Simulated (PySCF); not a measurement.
# C5H8FN at 2 levels of theory: results, times and hardware

C5H8FN (SMILES FC1CC=NCC1) has 15 atoms, and is taken here as neutral and with spin multiplicity 1. A TDDFT calculation at the PBE0/def2-SVPD level (207 basis functions) finished in 25 s in PySCF, on 1 thread of an Arm Neoverse V2. Every run below took under a minute.

Neighbour distances: C–F 1.39 Å, C–N 1.25 to 1.44 Å, C–C 1.50 to 1.53 Å, C–H 1.08 to 1.10 Å. TDDFT calculations with polarisability, computed with PySCF 2.14.0 (with in-house routines). Settings: density fitting. Each run used 1 thread of an Arm Neoverse V2.

| Method | Basis | Lowest singlet excitation (eV) | HOMO–LUMO gap (eV) | Wall time | Notes |
| --- | --- | --- | --- | --- | --- |
| KT2 | pcseg-1 (138 functions) | 4.92 | 4.66 | 17 s | 1 singlet and 5 triplets |
| PBE0 | def2-SVPD (207 functions) | 4.98 | 6.95 | 25 s | 6 singlets and 2 triplets |

No ratio is drawn from the two times, since the runs differ in settings.

Each time is the wall time of a single run on a shared host, where other jobs can slow it. Results belong to these settings; their convergence is not shown here.
